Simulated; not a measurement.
# Timings for C2FNaSe: HF and r²SCAN

C2FNaSe (SMILES FC#C[Se][Na]) has 5 atoms, and is taken here as neutral and with spin multiplicity 1. A run at the r²SCAN-D4/def2-SVP level (89 basis functions) needed 2.6 s, on 1 thread of an Arm Neoverse V2.

Neighbour distances: Na–Se 2.60 Å, C–Se 1.81 Å, C–F 1.30 Å, C–C 1.21 Å. Single points, computed with an electronic-structure code. Hardware for each run: 1 thread of an Arm Neoverse V2.

| Method | Basis | Energy (hartree) | Wall time | Notes |
| --- | --- | --- | --- | --- |
| r²SCAN-D4 | def2-SVP (89 functions) | −2739.22757 | 2.6 s | no search from other starts |
| HF | STO-3G (42 functions) | −2706.21086 | 0.22 s |  |

No ratio is drawn from the two times, since the runs differ in settings.

The r²SCAN-D4/def2-SVP run was launched with `dft run input.yaml --threads 1 --pin off --max-ram 2610MiB --events-out events.jsonl --progress --plain --runs-dir runs`.

Each time is the wall time of a single run on a host shared with other jobs, which makes it rough. The program was a development build of December 2026, and later builds may differ in speed. Unless noted, its times include a search for a lower state from other starts. The results hold for the settings shown, and need not be converged.
